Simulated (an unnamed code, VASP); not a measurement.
ZrMn2N2: results and run times by method

The system is a crystal of composition ZrMn2N2. A run at the r²SCAN level (5 atoms, 12×12×10 k mesh) needed 8.9 min in VASP, with 1 MPI rank on an Intel Xeon.

Starting cell: 10 atoms, space group P6/mmm, edges of 4.807, 4.807 and 7.206 Å, angles of 90°, 90° and 120°, 14.42 Å³ per atom. Relaxation of cell and atoms, computed with the unnamed code. Further output: populations. Settings: plane waves to 420 eV with PAW; a 3×3×2 k mesh; spin-polarised; PBE. Result: relaxed volume 16.63 Å³/atom, no gap, net moment 9.14 μB.

Another cell: 5 atoms, space group P6/mmm, edges of 4.251, 4.251 and 3.536 Å, angles of 90°, 90° and 120°, 11.07 Å³ per atom. Single point with forces and stress, run with VASP 6.6.1. Settings: plane waves to 660 eV with PAW (Mn_pv, N, Zr_sv); a 12×12×10 k mesh; no spin polarisation. r²SCAN took 8.9 min with 1 MPI rank on an Intel Xeon. Result: no gap, pressure −3.7 GPa.

The time of r²SCAN includes a first step with PBE, which took 2.9 min.

Each step of the r²SCAN run was launched with:
    mpirun -np 1 vasp_std > vasp.out

Each time is the wall time of a single run on a shared host, where other jobs can slow it. The 3×3×2 mesh is coarse, and a denser one would cost more. Results belong to these settings; their convergence is not shown here.
